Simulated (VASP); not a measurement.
# What PBE and r²SCAN cost for Mo3Co

The system is a crystal of composition Mo3Co. A run at the r²SCAN level (4 atoms, 4×4×4 k mesh) finished in 83 s in VASP, with 1 MPI rank on an AMD EPYC 7R43 (Zen 3).

Cell: 4 atoms, space group Fm-3m, edges of 4.351 Å, angles of 60°, 14.56 Å³ per atom. Single points, run with VASP 6.6.1.

| Method | Basis | k mesh | Gap (eV) | Pressure (GPa) | Net moment (μB) | Wall time | Hardware | Notes |
| --- | --- | --- | --- | --- | --- | --- | --- | --- |
| LDA | PAW (Co, Mo_sv), 520 eV | 2×2×2 | none | −18.9 | 1.47 | 16 s | 1 MPI rank, AMD EPYC 7R43 (Zen 3) | spin-polarised; also populations |
| PBE | PAW (Co, Mo_sv), 600 eV | 6×6×6 | none | 2.8 | 2.09 | 89 s | 1 MPI rank, Intel Xeon Platinum 8375C (Ice Lake) | spin-polarised; also populations and fields on a grid |
| r²SCAN | PAW (Co, Mo_sv), 520 eV | 4×4×4 | none | −3.1 | – | 83 s | 1 MPI rank, AMD EPYC 7R43 (Zen 3) | no spin polarisation; also fields on a grid |

No ratio to PBE is drawn for r²SCAN, since the runs differ in hardware and settings. The time of r²SCAN includes a first step with PBE, which took 16 s.

Each step of the r²SCAN run was launched with `mpirun -np 1 vasp_std > vasp.out`.

Each time is the wall time of a single run on a host shared with other jobs, which makes it rough. The 2×2×2 mesh is coarse, and a denser one would cost more. Results belong to these settings; their convergence is not shown here.
